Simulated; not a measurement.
The cost of calculations on Sr4ZrTi3O12

The system is a periodic cell of composition Sr4ZrTi3O12. A run at the HSE06 level (40 atoms, 1×1×1 shifted k mesh) needed 30 s, on one NVIDIA H100 GPU and 2 threads of an AMD EPYC 7R13 (Zen 3). Every run below took under a minute.

Cell: 40 atoms, edges of 7.892 Å, angles of 90°, 12.29 Å³ per atom. Single point with forces, populations and analysis of states, computed with an electronic-structure code. Settings: plane waves to 420 eV with PAW; a 1×1×1 shifted k mesh; no spin polarisation; symmetry off. HSE06 took 30 s on one NVIDIA H100 GPU and 2 threads of an AMD EPYC 7R13 (Zen 3). Result: gap 4.53 eV, largest force 0.210 eV/Å.

A busy host probably lengthened the run of HSE06.

Starting cell: 40 atoms, edges of 7.873 Å, angles of 90°, 12.20 Å³ per atom. Relaxation of the atoms and part of the cell, computed with an electronic-structure code. Further output: populations. Settings: plane waves to 420 eV with PAW; a 1×1×1 shifted k mesh; no spin polarisation; symmetry off. PBEsol took 40 s on one NVIDIA H100 GPU and 2 threads of an AMD EPYC 7R13 (Zen 3). Result: relaxed volume 12.29 Å³/atom, gap 2.94 eV.

A busy host probably lengthened the run of PBEsol.

The HSE06 run was launched with:
    dft run in.yaml --threads 2 --pin off --max-ram 20900MiB --runs-dir r --events-out ev --progress --plain --backend cuda --devices 0, --max-vram 18GiB

Each time is the wall time of a single run on a host shared with other jobs, which makes it rough. Other jobs may have used the GPU too. The program was a development build of December 2026, and later builds may differ in speed. Gaps are read on the k mesh, which can miss the band edges. The 1×1×1 mesh is coarse, and a denser one would cost more. The results hold for the settings shown, and need not be converged.
